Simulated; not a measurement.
# Timings for C8H8AsNbO3: PBE, PBE0 and more

C8H8AsNbO3 has 21 atoms, and is taken here with a charge of +1 and with spin multiplicity 2. A run at the PBE0-D4/def2-SVP level (257 basis functions) finished in 32 s, on 4 threads of an Arm Neoverse V2.

Neighbour distances include: Nb–As 2.63 Å, Nb–C 2.05 to 2.47 Å, C–O 1.17 Å, C–C 1.43 to 1.44 Å. Single points, run with an electronic-structure code. Settings: def2-SVP (257 functions); unrestricted; no search from other starts; core potential. Each one ran with 4 threads of an Arm Neoverse V2.
- PBE-D4 (started from an earlier run): 12 s; energy −2826.44803 hartree
- r²SCAN-D4 (started from an earlier run): 33 s; energy −2827.08538 hartree
- PBE0-D4: 32 s; energy −2826.46853 hartree

No ratio to PBE-D4 is drawn for r²SCAN-D4 or PBE0-D4, because of different settings or a start from an earlier run.

The PBE0-D4 run was launched with `dft run in.yaml --threads 4 --pin off --events-out ev --progress --plain --max-ram 6963MiB`.

Times are wall-clock times, each measured once on a shared host, where other jobs can slow it. The times of the program are those of a development build of December 2026. Results belong to these settings; their convergence is not shown here.
